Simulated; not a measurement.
# What LDA and CCSD(T) cost for InSiH4SOF

InSiH4SOF (SMILES [F][In]([SH])[O][SiH3]) has 9 atoms, and is taken here as neutral and with spin multiplicity 1. A run at the CCSD(T)/def2-TZVPP level (252 basis functions) finished in 7.3 min, on 4 threads of an Arm Neoverse N1. Every run below took under ten minutes.

Neighbour distances include: In–S 2.34 Å, In–F 1.94 Å, In–O 1.95 Å, Si–O 1.64 Å. Single points, run with an electronic-structure code. Settings: core potential. Hardware for each run: 4 threads of an Arm Neoverse N1.

| Method | Basis | Energy (hartree) | Correlation energy (hartree) | HOMO–LUMO gap (eV) | Dipole (D) | Wall time | Notes |
| --- | --- | --- | --- | --- | --- | --- | --- |
| LDA | def2-TZVPP (252 functions) | −1051.46587 | – | 3.57 | – | 2.2 s |  |
| revPBE-D4 | def2-TZVPP (252 functions) | −1055.38355 | – | 3.83 | – | 3.6 s |  |
| B97M-V | def2-TZVPP (252 functions) | −1055.28222 | – | 4.25 | – | 17 s |  |
| r²SCAN-D4 | def2-TZVPP (252 functions) | −1055.45672 | – | 4.29 | 1.96 | 9.5 s | also forces |
| HSE06-D4 | def2-TZVPP (252 functions) | −1055.05468 | – | 5.18 | – | 7.0 s |  |
| PBE0-D4 | def2-TZVPP (252 functions) | −1055.07777 | – | 5.95 | – | 6.5 s |  |
| ωB97M-V | def2-TZVPP (252 functions) | −1055.36873 | – | – | – | 17 s |  |
| B2PLYP | def2-TZVPP (252 functions) | −1054.95518 | – | – | – | 11 s | 16 frozen orbitals |
| MP2 | def2-QZVPP (456 functions) | −1053.89721 | −1.32724 | – | – | 34 s | 16 frozen orbitals |
| RPA@PBE | def2-TZVPP (252 functions) | −1054.12254 | −1.67193 | – | – | 13 s | 16 frozen orbitals |
| CCSD(T) | def2-TZVPP (252 functions) | −1053.67324 | −1.13471 | – | – | 7.3 min | 16 frozen orbitals |

At the same numerical settings on the same kind of machine, B2PLYP/def2-TZVPP took about 5.0 times as long as LDA/def2-TZVPP, RPA@PBE/def2-TZVPP about 5.9 times and CCSD(T)/def2-TZVPP about 200 times. No ratio to LDA/def2-TZVPP is drawn for r²SCAN-D4/def2-TZVPP or MP2/def2-QZVPP, since the runs differ in settings.

Neighbour distances at the start include: In–S 2.41 Å, In–F 1.99 Å, In–O 1.97 Å, Si–O 1.62 Å. Geometry optimisations, run with an electronic-structure code. Settings: core potential.

| Method | Basis | Energy (hartree) | Dipole (D) | Wall time | Hardware |
| --- | --- | --- | --- | --- | --- |
| r²SCAN-D4 | def2-SVP (110 functions) | −1054.97444 | 1.63 | 32 s | 2 threads, Arm Neoverse V2 |
| PBE0-D4 | def2-TZVP (210 functions) | −1055.07663 | 1.96 | 94 s | 4 threads, Arm Neoverse N1 |

No cost ratio is given, since the runs differ in hardware and settings.

The CCSD(T)/def2-TZVPP run was launched with `dft run in.yaml --threads 4 --pin off --events-out ev --progress --plain --max-ram 10444MiB`.

Each time is the wall time of a single run on a shared host, where other jobs can slow it. The program was a development build of December 2026, and later builds may differ in speed. Unless noted, its times include a search for a lower state from other starts. The results hold for the settings shown, and need not be converged.
